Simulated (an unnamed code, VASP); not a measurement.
How long does r²SCAN take for Ge3Si5?

The system is a periodic cell of composition Ge3Si5. A relaxation of the atoms and part of the cell at the r²SCAN level (32 atoms, 3×3×6 shifted k mesh) needed 12 min in the unnamed code, on 8 threads of an Arm Neoverse N1.

Starting cell: 32 atoms, space group P1, edges of 10.888, 10.888 and 5.595 Å, angles of 90°, 20.73 Å³ per atom. Relaxation of the atoms and part of the cell, run with the unnamed code. Settings: plane waves to 500 eV with PAW; a 3×3×6 shifted k mesh; no spin polarisation. r²SCAN took 12 min on 8 threads of an Arm Neoverse N1. Result: relaxed volume 20.66 Å³/atom, gap 0.91 eV.

Another cell: 32 atoms, space group P1, edges of 10.868, 10.868 and 5.576 Å, angles of 90°, 20.58 Å³ per atom. Single point with forces and stress, computed with VASP 6.6.1. Settings: plane waves to 500 eV with PAW (Ge_d, Si); a 3×3×6 shifted k mesh; no spin polarisation; PBEsol. Result: gap 0.59 eV, pressure 1.5 GPa, largest force 0.016 eV/Å.

The r²SCAN run was launched with:
    dft run input.yaml --threads 8 --pin off --max-ram 12288MiB --backend cpu --events-out ev --progress --plain --runs-dir out

Times are wall-clock times, each measured once on a shared host, where other jobs can slow it. The times of the unnamed code are those of a development build of December 2026. Gaps are read on the k mesh, which can miss the band edges. The results hold for the settings shown, and need not be converged.
